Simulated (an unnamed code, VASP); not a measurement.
# NbP at 2 levels of theory: results, times and hardware

The system is a crystal of composition NbP. A relaxation of cell and atoms at the r²SCAN level (2 atoms, 8×8×8 k mesh) took 26 s in the unnamed code, on 2 threads of an Arm Neoverse V2, building on an earlier run.

Starting cell: 2 atoms, space group Fm-3m, edges of 3.650 Å, angles of 60°, 17.20 Å³ per atom. Relaxation of cell and atoms, computed with the unnamed code. Further output: DOS, Bader charges, populations and fields on a grid. Settings: plane waves to 500 eV with PAW; an 8×8×8 k mesh; spin-polarised; started from an earlier run. r²SCAN took 26 s on 2 threads of an Arm Neoverse V2. Result: relaxed volume 16.27 Å³/atom, no gap.

Starting cell: 2 atoms, space group Fm-3m, edges of 3.765 Å, angles of 60°, 18.87 Å³ per atom. Relaxation of cell and atoms, computed with VASP 6.6.1. Further output: populations. Settings: plane waves to 500 eV with PAW (Nb_sv, P); a 6×6×6 k mesh; noncollinear spin; PBE+U+SOC (U = 1.62 eV on Nb) with 1 MPI rank on an AMD EPYC 7R13 (Zen 3). Result: relaxed volume 16.55 Å³/atom.

The r²SCAN run was launched with `dft run input.yaml --threads 2 --pin off --max-ram 4096MiB --backend cpu --events-out ev --progress --plain --runs-dir out`.

Times are wall-clock times, each measured once on a host shared with other jobs, which makes it rough. The unnamed code was a development build of December 2026, and later builds may differ in speed. Some runs may not have reached the lowest state. The results hold for the settings shown, and need not be converged.
